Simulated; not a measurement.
# The cost of calculations on C2H9BGeS

C2H9BGeS (SMILES CCB[S][GeH3]) has 14 atoms, and is taken here as neutral and with spin multiplicity 3, which need not be its ground state. A run at the PBE0/def2-SVPD level (197 basis functions) needed 29 s, on 4 threads of an Arm Neoverse V1. Every run below took under a minute.

Neighbour distances include: Ge–S 2.25 Å, B–S 1.80 Å, C–C 1.53 Å, B–C 1.57 Å. Single point, run with an electronic-structure code. Settings: def2-SVPD (197 functions); unrestricted. PBE0 took 29 s on 4 threads of an Arm Neoverse V1. Result: energy −2580.54591 hartree.

Another geometry was used too. Neighbour distances include: Ge–S 2.21 Å, B–S 1.77 Å, C–C 1.53 Å, B–C 1.58 Å. Single point, computed with an electronic-structure code. Settings: def2-SVP (137 functions); unrestricted; no search from other starts. r²SCAN-D4 took 5.1 s on 4 threads of an Arm Neoverse V1. Result: energy −2580.96718 hartree.

The PBE0/def2-SVPD run was launched with `dft run input.yaml --threads 4 --pin off --max-ram 7830MiB --events-out events.jsonl --progress --plain --runs-dir runs`.

Each time is the wall time of a single run on a shared host, where other jobs can slow it. The times of the program are those of a development build of December 2026. Unless noted, its times include a search for a lower state from other starts. The results hold for the settings shown, and need not be converged.
